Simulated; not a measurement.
# How long does r²SCAN take for Li2Cd?

The system is a crystal of composition Li2Cd. A run at the r²SCAN level (3 atoms, 12×12×16 k mesh) took 78 s, on 1 thread of an Intel Xeon Platinum 8259CL (Cascade Lake). Every run below took under five minutes.

Cell: 3 atoms, space group P-3m1, edges of 4.666, 4.666 and 2.906 Å, angles of 90°, 90° and 120°, 18.26 Å³ per atom. Single points with forces, stress, bands on a path, DOS, Bader charges and populations, computed with an electronic-structure code. Settings: a 12×12×16 k mesh; no spin polarisation. Each run used 1 thread of an Intel Xeon Platinum 8259CL (Cascade Lake).

| Method | Basis | Gap (eV) | Pressure (GPa) | Largest force (eV/Å) | Wall time | Notes |
| --- | --- | --- | --- | --- | --- | --- |
| LDA | PAW, 420 eV | none | −3.1 | 0.012 | 53 s | also fields on a grid |
| PBE | PAW, 420 eV | none | 0.0 | 0.001 | 57 s | also fields on a grid |
| r²SCAN | PAW, 500 eV | none | −0.4 | 0.006 | 78 s |  |

No ratio to PBE is drawn for r²SCAN, since the runs differ in settings.

The r²SCAN run was launched with `dft run input.yaml --threads 1 --pin off --max-ram 2560MiB --backend cpu --events-out ev --progress --plain --runs-dir out`.

Each time is the wall time of a single run on a shared host, where other jobs can slow it. The times of the program are those of a development build of December 2026. The results hold for the settings shown, and need not be converged.
